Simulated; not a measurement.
What PBE and CCSD(T) cost for LiSi2NH7

LiSi2NH7 has 11 atoms, and is taken here with a charge of +1 and with spin multiplicity 1. A run at the CCSD(T)/def2-TZVPPD level (274 basis functions) needed 29 s, on 4 threads of an Intel Xeon 6975P-C (Granite Rapids). Every run below took under a minute.

Neighbour distances include: Si–N 1.78 to 1.79 Å, Li–Si 2.65 Å, Li–N 1.98 Å, Si–H 1.47 to 1.51 Å. Single points, computed with an electronic-structure code. Each one ran with 4 threads of an Intel Xeon 6975P-C (Granite Rapids).

Method     Basis                        Energy (hartree)  Correlation energy (hartree)  HOMO–LUMO gap (eV)  Wall time  Notes
PBE-D4     def2-TZVPPD (274 functions)  −644.95266        –                             –                   1.4 s
revPBE-D4  def2-TZVPPD (274 functions)  −645.23054        –                             –                   1.7 s
B97M-V     def2-TZVPPD (274 functions)  −645.22245        –                             –                   4.2 s
r²SCAN-D4  def2-TZVPPD (274 functions)  −645.26621        –                             –                   2.5 s
HF         STO-3G (35 functions)        −636.31078        –                             –                   0.10 s
HSE06-D4   def2-TZVPPD (274 functions)  −645.00884        –                             –                   2.3 s
PBE0-D4    def2-TZVPPD (274 functions)  −645.02699        –                             7.65                1.9 s
ωB97M-V    def2-TZVPPD (274 functions)  −645.26871        –                             –                   5.5 s
B2PLYP     def2-TZVPPD (274 functions)  −645.06314        –                             –                   4.2 s      11 frozen orbitals
MP2        def2-QZVPPD (481 functions)  −644.32635        −0.53897                      –                   12 s       11 frozen orbitals
CCSD(T)    def2-TZVPPD (274 functions)  −644.34331        −0.57754                      –                   29 s       11 frozen orbitals

On like hardware and at like settings, ωB97M-V/def2-TZVPPD took about 3.8 times as long as PBE-D4/def2-TZVPPD, B2PLYP/def2-TZVPPD about 2.9 times and CCSD(T)/def2-TZVPPD about 20 times. No ratio to PBE-D4/def2-TZVPPD is drawn for MP2/def2-QZVPPD, since the runs differ in settings.

The CCSD(T)/def2-TZVPPD run was launched with:
    dft run in.yaml --threads 4 --pin off --events-out ev --progress --plain --max-ram 9574MiB

Times are wall-clock times, each measured once on a host shared with other jobs, which makes it rough. The program was a development build of December 2026, and later builds may differ in speed. Unless noted, its times include a search for a lower state from other starts. Results belong to these settings; their convergence is not shown here.
